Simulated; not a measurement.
# What PBE and r²SCAN cost for AgCd

The system is a crystal of composition AgCd. A relaxation of cell and atoms at the r²SCAN level (2 atoms, 24×24×24 k mesh) finished in 7.6 min, on 1 thread of an Arm Neoverse V1.

Starting cell: 2 atoms, space group R-3m, edges of 5.092 Å, angles of 34.5°, 18.91 Å³ per atom. Relaxations of cell and atoms, computed with an electronic-structure code. Settings: no spin polarisation.

| Method | Basis | k mesh | Relaxed volume (Å³/atom) | Gap (eV) | Wall time | Hardware | Notes |
| --- | --- | --- | --- | --- | --- | --- | --- |
| LDA | PAW, 420 eV | 18×18×18 | 17.43 | none | 5.1 min | 1 thread, Arm Neoverse N1 | also fields on a grid |
| PBE | PAW, 420 eV | 24×24×24 | 19.54 | none | 2.5 min | 1 thread, Intel Xeon 6975P-C (Granite Rapids) | also fields on a grid |
| r²SCAN | PAW, 500 eV | 24×24×24 | 18.83 | none | 7.6 min | 1 thread, Arm Neoverse V1 |  |

No ratio to PBE is drawn for r²SCAN, since the runs differ in hardware and settings.

The r²SCAN run was launched with `dft run input.yaml --threads 1 --pin off --max-ram 2560MiB --backend cpu --events-out ev --progress --plain --runs-dir out`.

Each time is the wall time of a single run on a host shared with other jobs, which makes it rough. The program was a development build of December 2026, and later builds may differ in speed. Results belong to these settings; their convergence is not shown here.
